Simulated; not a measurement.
# BaCd2O3: results and run times by method

The system is a crystal of composition BaCd2O3. A run at the r²SCAN level (6 atoms, 10×10×10 k mesh) finished in 27 s, on 2 threads of an Arm Neoverse V2. Every run below took under a minute.

Cell: 6 atoms, space group I4/mmm, edges of 7.648 Å, angles of 152.4°, 152.4° and 39.5°, 16.02 Å³ per atom. Single points with forces, stress and bands on a path, computed with an electronic-structure code. Settings: a 10×10×10 k mesh; no spin polarisation. Each run used 2 threads of an Arm Neoverse V2.

| Method | Basis | Gap (eV) | Pressure (GPa) | Largest force (eV/Å) | Wall time |
| --- | --- | --- | --- | --- | --- |
| PBE | PAW, 420 eV | none | 3.1 | 0.131 | 9.8 s |
| r²SCAN | PAW, 500 eV | 0.27 | 0.0 | 0.002 | 27 s |

No ratio is drawn from the two times, since the runs differ in settings.

The r²SCAN run was launched with `dft run input.yaml --threads 2 --pin off --max-ram 3686MiB --backend cpu --events-out ev --progress --plain --runs-dir out`.

Times are wall-clock times, each measured once on a host shared with other jobs, which makes it rough. The program was a development build of December 2026, and later builds may differ in speed. Gaps are read on the k mesh, which can miss the band edges. Results belong to these settings; their convergence is not shown here.
